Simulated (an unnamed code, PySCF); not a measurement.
# Timings for C4H6O: CCSD(T) and more

C4H6O (SMILES C1=COCC1) has 11 atoms, and is taken here as neutral and with spin multiplicity 1. A run at the CCSD(T)/def2-TZVPP level (239 basis functions) needed 85 s in the unnamed code, on 4 threads of an Arm Neoverse V2.

Neighbour distances: C–O 1.36 to 1.44 Å, C–C 1.33 to 1.53 Å, C–H 1.08 to 1.10 Å. Single points, computed with the unnamed code. Each one ran with 4 threads of an Arm Neoverse V2.

| Method | Basis | Energy (hartree) | Correlation energy (hartree) | HOMO–LUMO gap (eV) | Dipole (D) | Wall time | Notes |
| --- | --- | --- | --- | --- | --- | --- | --- |
| LDA | def2-TZVPP (239 functions) | −229.32475 | – | 4.66 | – | 0.85 s |  |
| revPBE-D4 | def2-TZVPP (239 functions) | −231.27201 | – | 4.77 | – | 1.4 s |  |
| B97M-V | def2-TZVPP (239 functions) | −231.29558 | – | 5.29 | – | 6.5 s |  |
| r²SCAN-D4 | def2-TZVPP (239 functions) | −231.18248 | – | 5.19 | 1.11 | 3.3 s | also forces |
| HSE06-D4 | def2-TZVPP (239 functions) | −231.03751 | – | 6.18 | – | 1.9 s |  |
| PBE0-D4 | def2-TZVPP (239 functions) | −231.05058 | – | 6.96 | – | 1.7 s |  |
| ωB97X-V | def2-TZVPP (239 functions) | −231.24519 | – | 11.52 | – | 4.9 s |  |
| B2PLYP | def2-TZVPP (239 functions) | −231.12005 | – | – | – | 3.5 s | 5 frozen orbitals |
| MP2 | def2-QZVPP (465 functions) | −230.83817 | −0.94652 | – | – | 15 s | 5 frozen orbitals |
| RPA@PBE | def2-TZVPP (239 functions) | −231.25635 | −1.42711 | – | – | 3.6 s | 5 frozen orbitals |
| CCSD(T) | def2-TZVPP (239 functions) | −230.83953 | −0.95836 | – | – | 85 s | 5 frozen orbitals |

At the same numerical settings on the same kind of machine, B2PLYP/def2-TZVPP took about 2.5 times as long as revPBE-D4/def2-TZVPP, RPA@PBE/def2-TZVPP about 2.6 times and CCSD(T)/def2-TZVPP about 61 times. No ratio to revPBE-D4/def2-TZVPP is drawn for r²SCAN-D4/def2-TZVPP or MP2/def2-QZVPP, since the runs differ in settings.

Another geometry was used too. Neighbour distances: C–O 1.36 to 1.43 Å, C–C 1.32 to 1.54 Å, C–H 1.07 to 1.09 Å. Single points, run with PySCF 2.14.0. Settings: def2-SVP (100 functions).

| Method | Energy (hartree) | Correlation energy (hartree) | HOMO–LUMO gap (eV) | Dipole (D) | Notes |
| --- | --- | --- | --- | --- | --- |
| PBE | −230.76267 | – | 4.82 | 1.04 |  |
| r²SCAN | −230.91388 | – | 5.27 | 1.12 |  |
| PBE0 | −230.78555 | – | 7.11 | 1.16 |  |
| B2PLYP | −230.80286 | – | – | – | 5 frozen orbitals |
| CCSD(T) | −230.40403 | −0.78667 | – | – | 5 frozen orbitals |

The CCSD(T)/def2-TZVPP run was launched with `dft run in.yaml --threads 4 --pin off --events-out ev --progress --plain --max-ram 10444MiB`.

Each time is the wall time of a single run on a shared host, where other jobs can slow it. The times of the unnamed code are those of a development build of December 2026. Unless noted, its times include a search for a lower state from other starts. Results belong to these settings; their convergence is not shown here.
